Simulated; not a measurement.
# C2H4MgSi at 6 levels of theory: results, times and hardware

C2H4MgSi has 8 atoms, and is taken here as neutral and with spin multiplicity 1. A run at the CCSD(T)/def2-TZVPP level (192 basis functions) took 78 s, on 2 threads of an Arm Neoverse V1. Every run below took under five minutes.

Neighbour distances include: Mg–Si 2.63 Å, Si–C 1.92 Å, Mg–C 2.23 Å, C–C 1.22 Å. Single points, run with an electronic-structure code. Settings: def2-TZVPP (192 functions). Hardware for each run: 2 threads of an Arm Neoverse V1.
- PBE-D4: 2.7 s; energy −567.76279 hartree
- r²SCAN-D4: 5.5 s; energy −568.03711 hartree
- B3LYP-D4: 3.5 s; energy −568.19650 hartree
- PBE0-D4: 3.6 s; energy −567.81332 hartree, HOMO–LUMO gap 5.90 eV
- ωB97M-V: 12 s; energy −568.06977 hartree
- CCSD(T) (8 frozen orbitals): 78 s; energy −567.25865 hartree, correlation energy −0.70489 hartree

With matching settings and hardware, r²SCAN-D4 took about 2.1 times as long as PBE-D4, ωB97M-V about 4.3 times and CCSD(T) about 29 times.

The CCSD(T) run was launched with `dft run in.yaml --threads 2 --pin off --events-out ev --progress --plain --max-ram 4352MiB`.

Each time is the wall time of a single run on a shared host, where other jobs can slow it. The program was a development build of December 2026, and later builds may differ in speed. Unless noted, its times include a search for a lower state from other starts. The results hold for the settings shown, and need not be converged.
